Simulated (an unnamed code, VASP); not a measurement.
How long does r²SCAN take for MgZrF6?

The system is a crystal of composition MgZrF6. A relaxation of cell and atoms at the r²SCAN+rVV10 level (8 atoms, 6×6×4 k mesh) took 34 min in VASP, with 1 MPI rank on an AMD EPYC (Zen 5).

Starting cell: 8 atoms, space group P4/mmm, edges of 3.427, 3.427 and 6.440 Å, angles of 90°, 9.45 Å³ per atom. Relaxation of cell and atoms, computed with VASP 6.6.1. Settings: plane waves to 660 eV with PAW (F, Mg, Zr_sv); a 6×6×4 k mesh; no spin polarisation. r²SCAN+rVV10 took 34 min with 1 MPI rank on an AMD EPYC (Zen 5). Result: relaxed volume 9.34 Å³/atom, gap 3.55 eV.

The time of r²SCAN+rVV10 includes a first relaxation with PBE, which took 5.3 min.

Starting cell: 8 atoms, space group P4/mmm, edges of 3.848, 3.848 and 8.567 Å, angles of 90°, 15.86 Å³ per atom. Relaxation of cell and atoms, computed with the unnamed code. Further output: fields on a grid. Settings: plane waves to 420 eV with PAW; a 6×6×4 k mesh; no spin polarisation; PBEsol. Result: relaxed volume 9.45 Å³/atom, gap 3.16 eV.

Each step of the r²SCAN+rVV10 run was launched with:
    mpirun -np 1 vasp_std > vasp.out

Times are wall-clock times, each measured once on a host shared with other jobs, which makes it rough. The unnamed code was a development build of December 2026. Gaps are read on the k mesh, which can miss the band edges. Results belong to these settings; their convergence is not shown here.
